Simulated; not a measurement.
# What PBE and r²SCAN cost for Zr26VC27

The system is a supercell of composition Zr26VC27 with a charge of +1 per cell. A run at the r²SCAN level (54 atoms, 3×3×3 k mesh) needed 68 s, on 4 threads of an Arm Neoverse V1. Every run below took under five minutes.

Starting cell: 54 atoms, edges of 10.034 Å, angles of 60°, 13.23 Å³ per atom. Relaxation of the atoms, computed with an electronic-structure code. Further output: populations and field gradients. Settings: plane waves to 420 eV with PAW; a 3×3×3 k mesh; no spin polarisation. PBE took 89 s on 4 threads of an Arm Neoverse V1. Result: no gap.

Cell: 54 atoms, edges of 10.034 Å, angles of 60°, 13.23 Å³ per atom. Its atoms' positions may differ from those above. Single point with forces, stress, populations, fields on a grid and field gradients, run with an electronic-structure code. Settings: plane waves to 500 eV with PAW; a 3×3×3 k mesh; no spin polarisation. r²SCAN took 68 s on 4 threads of an Arm Neoverse V1. Result: no gap, largest force 0.044 eV/Å.

The r²SCAN run was launched with `dft run input.yaml --threads 4 --pin off --max-ram 8192MiB --backend cpu --events-out ev --progress --plain --runs-dir out`.

Each time is the wall time of a single run on a shared host, where other jobs can slow it. The times of the program are those of a development build of December 2026. Results belong to these settings; their convergence is not shown here.
